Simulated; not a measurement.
How long does r²SCAN take for ScZrCo2?

The system is a crystal of composition ScZrCo2. A relaxation of cell and atoms at the r²SCAN level (4 atoms, 12×12×12 k mesh) took 4.1 min, on 1 thread of an Arm Neoverse V2. Every run below took under five minutes.

Starting cell: 4 atoms, space group Fm-3m, edges of 4.490 Å, angles of 60°, 16.00 Å³ per atom. Relaxations of cell and atoms, run with an electronic-structure code. Further output: populations. Settings: a 12×12×12 k mesh; spin-polarised. Each run used 1 thread of an Arm Neoverse V2.

Method  Basis        Relaxed volume (Å³/atom)  Gap (eV)  Net moment (μB)  Wall time
PBE     PAW, 420 eV  15.83                     none      1.11             93 s
r²SCAN  PAW, 500 eV  15.97                     none      1.20             4.1 min

No cost ratio is given, since the runs differ in settings.

The r²SCAN run was launched with:
    dft run input.yaml --threads 1 --pin off --max-ram 2560MiB --backend cpu --events-out ev --progress --plain --runs-dir out

Each time is the wall time of a single run on a shared host, where other jobs can slow it. The program was a development build of December 2026, and later builds may differ in speed. With spin, its times can include a search for a lower state. Some runs may not have reached the lowest state. The results hold for the settings shown, and need not be converged.
